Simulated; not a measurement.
# The cost of calculations on CoSi31

The system is a supercell of composition CoSi31 with a charge of +1 per cell. A run at the HSE06 level (32 atoms, 1×1×1 shifted k mesh) finished in 7.8 s, on one NVIDIA H100 GPU and 2 threads of an AMD EPYC 7R13 (Zen 3), building on an earlier run.

Cell: 32 atoms, edges of 9.474 Å, angles of 109.5°, 20.46 Å³ per atom. Single points with forces, run with an electronic-structure code. Settings: a 1×1×1 shifted k mesh; no spin polarisation. Each run used one NVIDIA H100 GPU and 2 threads of an AMD EPYC 7R13 (Zen 3).

| Method | Basis | Gap (eV) | Largest force (eV/Å) | Wall time | Notes |
| --- | --- | --- | --- | --- | --- |
| LDA | PAW (an earlier set), 420 eV | 1.15 | 0.269 | 2.1 s |  |
| PBE | PAW (an earlier set), 550 eV | 1.19 | 0.024 | 6.2 s |  |
| r²SCAN | PAW (an earlier set), 500 eV | 1.33 | 0.033 | 2.3 s |  |
| HSE06 | PAW (an earlier set), 420 eV | – | 0.057 | 7.8 s | started from an earlier run; also populations and analysis of states |

No ratio to PBE is drawn for r²SCAN or HSE06, since the runs differ in settings. At one k point in this cell, the results of HSE06 may be off.

Each time is the wall time of a single run on a host shared with other jobs, which makes it rough. Other jobs may have used the GPU too. The times of the program are those of a development build of December 2026. Gaps lie between the cell's highest filled and lowest empty level on the k mesh. The 1×1×1 mesh is coarse, and a denser one would cost more. Results belong to these settings; their convergence is not shown here.
